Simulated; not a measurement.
The cost of calculations on C4H6BBrSi

C4H6BBrSi (SMILES BC1=C[SiH2]C(Br)=C1) has 13 atoms, and is taken here as neutral and with spin multiplicity 1. A run at the r²SCAN-D4/def2-SVP level (150 basis functions) finished in 4.8 s, on 2 threads of an Arm Neoverse V2. Every run below took under ten seconds.

Neighbour distances include: C–Br 1.90 Å, Si–C 1.88 to 1.90 Å, C–C 1.34 to 1.47 Å, B–C 1.55 Å. Single points, computed with an electronic-structure code. Each one ran with 2 threads of an Arm Neoverse V2.

Method     Basis                     Energy (hartree)  HOMO–LUMO gap (eV)  Wall time  Notes
r²SCAN-D4  def2-SVP (150 functions)  −3043.78671       2.42                4.8 s      no search from other starts
HF         STO-3G (58 functions)     −3007.71014       –                   0.46 s

No cost ratio is given, since the runs differ in settings.

The r²SCAN-D4/def2-SVP run was launched with:
    dft run input.yaml --threads 2 --pin off --max-ram 5220MiB --events-out events.jsonl --progress --plain --runs-dir runs

Each time is the wall time of a single run on a host shared with other jobs, which makes it rough. The times of the program are those of a development build of December 2026. Unless noted, its times include a search for a lower state from other starts. The results hold for the settings shown, and need not be converged.
